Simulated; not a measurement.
# What HF and r²SCAN cost for GeNH2SF

GeNH2SF (SMILES [F][Ge-]=[NH+]S) has 6 atoms, and is taken here as neutral and with spin multiplicity 1. A run at the r²SCAN-D4/def2-SVP level (88 basis functions) finished in 1.8 s, on 2 threads of an Arm Neoverse V1.

Neighbour distances include: Ge–F 1.82 Å, Ge–N 1.84 Å, N–S 1.72 Å, S–H 1.35 Å. Single points, run with an electronic-structure code. Each run used 2 threads of an Arm Neoverse V1.

| Method | Basis | Energy (hartree) | Wall time | Notes |
| --- | --- | --- | --- | --- |
| r²SCAN-D4 | def2-SVP (88 functions) | −2630.41231 | 1.8 s | no search from other starts |
| HF | STO-3G (39 functions) | −2597.85347 | 0.18 s |  |

No ratio is drawn from the two times, since the runs differ in settings.

The r²SCAN-D4/def2-SVP run was launched with `dft run input.yaml --threads 2 --pin off --max-ram 4350MiB --events-out events.jsonl --progress --plain --runs-dir runs`.

Times are wall-clock times, each measured once on a host shared with other jobs, which makes it rough. The program was a development build of December 2026, and later builds may differ in speed. Unless noted, its times include a search for a lower state from other starts. The results hold for the settings shown, and need not be converged.
